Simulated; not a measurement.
# The cost of calculations on CH2SiSn

CH2SiSn has 5 atoms, and is taken here as neutral and with spin multiplicity 1. A run at the CCSD(T)/def2-TZVPP level (151 basis functions) took 28 s, on 2 threads of an Arm Neoverse V2.

Neighbour distances include: Sn–Si 2.81 Å, Sn–C 2.06 Å, Si–C 1.77 Å, Sn–H 2.00 Å. Single points, run with an electronic-structure code. Settings: def2-TZVPP (151 functions); core potential. Hardware for each run: 2 threads of an Arm Neoverse V2.

| Method | Energy (hartree) | Correlation energy (hartree) | HOMO–LUMO gap (eV) | Wall time | Notes |
| --- | --- | --- | --- | --- | --- |
| PBE-D4 | −542.87949 | – | – | 1.6 s |  |
| r²SCAN-D4 | −543.10038 | – | – | 3.4 s |  |
| B3LYP-D4 | −543.17523 | – | – | 2.4 s |  |
| PBE0-D4 | −542.90965 | – | 4.11 | 2.1 s |  |
| ωB97M-V | −542.98486 | – | – | 8.0 s |  |
| CCSD(T) | −541.89272 | −0.62224 | – | 28 s | 10 frozen orbitals |

With matching settings and hardware, r²SCAN-D4 took about 2.1 times as long as PBE-D4, ωB97M-V about 5.0 times and CCSD(T) about 17 times.

The CCSD(T) run was launched with `dft run in.yaml --threads 2 --pin off --events-out ev --progress --plain --max-ram 4352MiB`.

Each time is the wall time of a single run on a host shared with other jobs, which makes it rough. The program was a development build of December 2026, and later builds may differ in speed. Unless noted, its times include a search for a lower state from other starts. Results belong to these settings; their convergence is not shown here.
